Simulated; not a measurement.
# Timings for C3H2Al: HF and r²SCAN

C3H2Al (SMILES [CH+]=C=[C-][AlH+]) has 6 atoms, and is taken here with a charge of +1 and with spin multiplicity 1. A run at the r²SCAN-D4/def2-SVP level (70 basis functions) finished in 1.8 s, on 1 thread of an Arm Neoverse V1. Every run below took under ten seconds.

Neighbour distances: Al–C 1.92 Å, C–C 1.24 to 1.32 Å, Al–H 1.54 Å, C–H 1.06 Å. Single points, computed with an electronic-structure code. Each one ran with 1 thread of an Arm Neoverse V1.

| Method | Basis | Energy (hartree) | Wall time | Notes |
| --- | --- | --- | --- | --- |
| r²SCAN-D4 | def2-SVP (70 functions) | −357.19511 | 1.8 s | no search from other starts |
| HF | STO-3G (26 functions) | −351.98472 | 0.16 s |  |

No ratio is drawn from the two times, since the runs differ in settings.

The r²SCAN-D4/def2-SVP run was launched with `dft run input.yaml --threads 1 --pin off --max-ram 2610MiB --events-out events.jsonl --progress --plain --runs-dir runs`.

Each time is the wall time of a single run on a host shared with other jobs, which makes it rough. The times of the program are those of a development build of December 2026. Unless noted, its times include a search for a lower state from other starts. Results belong to these settings; their convergence is not shown here.
